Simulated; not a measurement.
# RuIrSi3: results and run times by method

The system is a crystal of composition RuIrSi3. A run at the r²SCAN level (5 atoms, 8×8×6 k mesh) finished in 16 s, on 1 thread of an Intel Xeon 6975P-C (Granite Rapids). Every run below took under five minutes.

Cell: 5 atoms, space group P4mm, edges of 3.646, 3.646 and 6.063 Å, angles of 90°, 16.12 Å³ per atom. Single points with forces and stress, run with an electronic-structure code. Settings: an 8×8×6 k mesh; no spin polarisation. Each one ran with 1 thread of an Intel Xeon 6975P-C (Granite Rapids).
- PBE (plane waves to 420 eV with PAW; also bands on a path, DOS, Bader charges, populations and fields on a grid): 76 s; no gap, pressure 0.0 GPa, largest force 0.002 eV/Å
- r²SCAN (plane waves to 500 eV with PAW): 16 s; no gap, pressure −3.6 GPa, largest force 0.342 eV/Å

No ratio is drawn from the two times, since the runs differ in settings.

The r²SCAN run was launched with `dft run input.yaml --threads 1 --pin off --max-ram 2560MiB --backend cpu --events-out ev --progress --plain --runs-dir out`.

Each time is the wall time of a single run on a shared host, where other jobs can slow it. The program was a development build of December 2026, and later builds may differ in speed. Results belong to these settings; their convergence is not shown here.
